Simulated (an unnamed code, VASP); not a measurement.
# Timings for Ta20: r²SCAN

The system is an interface cell of composition Ta20. A relaxation of the atoms and part of the cell at the r²SCAN+rVV10 level (20 atoms, 14×14×4 k mesh) needed 12 min in the unnamed code, on 4 threads of an Intel Xeon 6975P-C (Granite Rapids).

Starting cell: 20 atoms, edges of 3.295, 5.464 and 21.279 Å, angles of 90°, 90° and 107.5°. Relaxation of the atoms and part of the cell, computed with the unnamed code. Further output: fields on a grid. Settings: plane waves to 500 eV with PAW (an earlier set); a 14×14×4 k mesh; no spin polarisation. r²SCAN+rVV10 took 12 min on 4 threads of an Intel Xeon 6975P-C (Granite Rapids). Result: no gap.

Another structure of this composition: 20 atoms, edges of 4.694, 5.504 and 14.371 Å, angles of 90°. Single point with forces and stress, computed with VASP 6.6.1. Settings: plane waves to 400 eV with PAW (Ta_pv); an 8×8×4 k mesh; no spin polarisation; PBE. Result: no gap, largest force 0.011 eV/Å.

The r²SCAN+rVV10 run was launched with `dft run input.yaml --threads 4 --pin off --max-ram 10240MiB --backend cpu --events-out ev --progress --plain --runs-dir out`.

Times are wall-clock times, each measured once on a shared host, where other jobs can slow it. The times of the unnamed code are those of a development build of December 2026. The results hold for the settings shown, and need not be converged.
